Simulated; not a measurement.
# What PBE and r²SCAN cost for FeB2

The system is a crystal of composition FeB2. A run at the r²SCAN level (6 atoms, 12×12×6 k mesh) finished in 1.8 min, on 1 thread of an Arm Neoverse V1.

Starting cell: 6 atoms, space group P6_3mc, edges of 3.279, 3.279 and 6.731 Å, angles of 90°, 90° and 120°, 10.45 Å³ per atom. Relaxation of cell and atoms, run with an electronic-structure code. Further output: populations. Settings: plane waves to 420 eV with PAW; a 6×6×3 k mesh; spin-polarised. PBE took 2.4 min on 1 thread of an Arm Neoverse V1. Result: relaxed volume 7.85 Å³/atom, no gap.

Another cell: 6 atoms, space group P6_3mc, edges of 2.892, 2.892 and 6.562 Å, angles of 90°, 90° and 120°, 7.92 Å³ per atom. Single point with forces, stress and populations, run with an electronic-structure code. Settings: plane waves to 500 eV with PAW; a 12×12×6 k mesh; spin-polarised. r²SCAN took 1.8 min on 1 thread of an Arm Neoverse V1. Result: no gap, pressure 1.5 GPa, largest force 0.171 eV/Å, net moment 3.46 μB.

The r²SCAN run was launched with `dft run input.yaml --threads 1 --pin off --max-ram 2560MiB --backend cpu --events-out ev --progress --plain --runs-dir out`.

Times are wall-clock times, each measured once on a shared host, where other jobs can slow it. The program was a development build of December 2026, and later builds may differ in speed. With spin, its times can include a search for a lower state. Some runs may not have reached the lowest state. The results hold for the settings shown, and need not be converged.
